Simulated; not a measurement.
# How long does CCSD(T) take for H2SeO?

H2SeO has 4 atoms, and is taken here as neutral and with spin multiplicity 1. A run at the CCSD(T)/def2-TZVPP level (107 basis functions) took 6.5 s, on 2 threads of an Arm Neoverse V1. Every run below took under ten seconds.

Neighbour distances: Se–O 1.80 Å, Se–H 1.48 Å, O–H 0.96 Å. Single points, computed with an electronic-structure code. Settings: def2-TZVPP (107 functions). Hardware for each run: 2 threads of an Arm Neoverse V1.
- PBE-D4: 0.70 s; energy −2477.55060 hartree
- r²SCAN-D4: 1.7 s; energy −2477.93720 hartree
- B3LYP-D4: 1.0 s; energy −2478.02860 hartree
- PBE0-D4: 0.91 s; energy −2477.62279 hartree, HOMO–LUMO gap 5.65 eV
- ωB97M-V: 3.6 s; energy −2477.82575 hartree
- CCSD(T) (10 frozen orbitals): 6.5 s; energy −2476.42568 hartree, correlation energy −0.55154 hartree

On like hardware and at like settings, ωB97M-V took about 2.1 times as long as r²SCAN-D4, and CCSD(T) about 3.8 times. No ratio to r²SCAN-D4 is drawn for PBE0-D4, because of a very short run.

The CCSD(T) run was launched with `dft run in.yaml --threads 2 --pin off --events-out ev --progress --plain --max-ram 4352MiB`.

Each time is the wall time of a single run on a host shared with other jobs, which makes it rough. The times of the program are those of a development build of December 2026. Unless noted, its times include a search for a lower state from other starts. Results belong to these settings; their convergence is not shown here.
